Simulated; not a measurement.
What PBE and CCSD(T) cost for Ta2B2

Ta2B2 has 4 atoms, and is taken here as neutral and with spin multiplicity 1. A run at the CCSD(T)/def2-TZVPP level (174 basis functions) took 32 s, on 4 threads of an Arm Neoverse V2, building on an earlier run. Every run below took under a minute.

Neighbour distances: Ta–Ta 2.52 Å, Ta–B 2.04 Å. Single points, run with an electronic-structure code. Settings: no search from other starts; core potential; started from an earlier run. Each one ran with 4 threads of an Arm Neoverse V2.

Method      Basis                       Energy (hartree)  Correlation energy (hartree)  HOMO–LUMO gap (eV)  Wall time  Notes
PBE-D4      def2-TZVP (142 functions)   −163.52949        –                             1.33                1.6 s
B97M-V      def2-TZVP (142 functions)   −163.53452        –                             1.35                7.5 s
r²SCAN-D4   def2-TZVP (142 functions)   −163.52977        –                             1.49                3.5 s
r²SCAN0-D4  def2-TZVP (142 functions)   −163.39602        –                             2.83                3.5 s
ωB97M-V     def2-TZVP (142 functions)   −163.25874        –                             6.29                12 s
ωB97X-V     def2-TZVP (142 functions)   −163.35859        –                             6.43                6.5 s
B2PLYP      def2-TZVP (142 functions)   −163.25037        –                             –                   3.3 s      2 frozen orbitals
MP2         def2-TZVP (142 functions)   −162.88507        −1.10123                      –                   4.7 s      2 frozen orbitals
RPA@PBE     def2-TZVP (142 functions)   −163.10101        −1.37277                      –                   3.3 s      2 frozen orbitals
CCSD(T)     def2-TZVPP (174 functions)  −162.92369        −1.13636                      –                   32 s       2 frozen orbitals

No ratio to PBE-D4/def2-TZVP is drawn for the higher levels, because of different settings or a start from an earlier run. The T1 diagnostic reaches 0.050, so coupled cluster is less dependable here than usual.

The CCSD(T)/def2-TZVPP run was launched with:
    dft run in.yaml --threads 4 --pin off --events-out ev --progress --plain --max-ram 3916MiB

Each time is the wall time of a single run on a host shared with other jobs, which makes it rough. The program was a development build of December 2026, and later builds may differ in speed. The results hold for the settings shown, and need not be converged.
